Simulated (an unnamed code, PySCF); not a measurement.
# What r²SCAN and CCSD(T) cost for C7H6N2

C7H6N2 (SMILES N#Cc1cccc(N)c1) has 15 atoms, and is taken here as neutral and with spin multiplicity 1. A run at the CCSD(T)/def2-SVP level (156 basis functions) needed 4.2 min in the unnamed code, on 2 threads of an AMD EPYC (Zen 3).

Neighbour distances: C–N 1.16 to 1.38 Å, C–C 1.39 to 1.44 Å, N–H 1.01 Å, C–H 1.09 Å. Single points, run with the unnamed code. Hardware for each run: 2 threads of an AMD EPYC (Zen 3).

| Method | Basis | Energy (hartree) | Correlation energy (hartree) | Wall time | Notes |
| --- | --- | --- | --- | --- | --- |
| MP2 | def2-TZVPP (363 functions) | −379.08800 | −1.48477 | 87 s | 9 frozen orbitals |
| CCSD(T) | def2-SVP (156 functions) | −378.49956 | −1.31723 | 4.2 min | 9 frozen orbitals |

No ratio is drawn from the two times, since the runs differ in settings.

Another geometry was used too. Neighbour distances: C–N 1.15 to 1.37 Å, C–C 1.38 to 1.41 Å, N–H 1.01 Å, C–H 1.08 Å. TDDFT calculation with polarisability, computed with PySCF 2.14.0 (with in-house routines). Settings: def2-SVPD (228 functions); density fitting; mPW1PW91 (1 singlet and 2 triplets). Result: lowest singlet excitation 4.33 eV, HOMO–LUMO gap 5.18 eV.

Neighbour distances: C–N 1.15 to 1.37 Å, C–C 1.38 to 1.41 Å, N–H 1.01 Å, C–H 1.08 Å. Single point, run with the unnamed code. Settings: def2-SVP (156 functions); no search from other starts. r²SCAN-D4 took 6.9 s on 2 threads of an AMD EPYC (Zen 3). Result: energy −379.35413 hartree, HOMO–LUMO gap 3.62 eV.

The CCSD(T)/def2-SVP run was launched with `dft run input.yaml --threads 2 --pin off --max-ram 5220MiB --events-out events.jsonl --progress --plain --runs-dir runs`.

Times are wall-clock times, each measured once on a shared host, where other jobs can slow it. The times of the unnamed code are those of a development build of December 2026. Unless noted, its times include a search for a lower state from other starts. Results belong to these settings; their convergence is not shown here.
